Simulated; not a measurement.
# The cost of calculations on SiPH3O

SiPH3O (SMILES [O-][PH2][SiH]) has 6 atoms, and is taken here with a charge of −1 and with spin multiplicity 2. A run at the r²SCAN-D4/def2-SVPD level (95 basis functions) needed 2.6 s, on 2 threads of an Arm Neoverse V2. Every run below took under ten seconds.

Neighbour distances: Si–P 2.20 Å, P–O 1.48 Å, P–H 1.44 to 1.45 Å, Si–H 1.50 Å. Single points, run with an electronic-structure code. Settings: unrestricted. Each run used 2 threads of an Arm Neoverse V2.

| Method | Basis | Energy (hartree) | Wall time | Notes |
| --- | --- | --- | --- | --- |
| r²SCAN-D4 | def2-SVPD (95 functions) | −707.51413 | 2.6 s | no search from other starts |
| HF | STO-3G (26 functions) | −697.72977 | 0.10 s |  |

No ratio is drawn from the two times, since the runs differ in settings.

The r²SCAN-D4/def2-SVPD run was launched with `dft run input.yaml --threads 2 --pin off --max-ram 4350MiB --events-out events.jsonl --progress --plain --runs-dir runs`.

Times are wall-clock times, each measured once on a host shared with other jobs, which makes it rough. The times of the program are those of a development build of December 2026. Unless noted, its times include a search for a lower state from other starts. The results hold for the settings shown, and need not be converged.
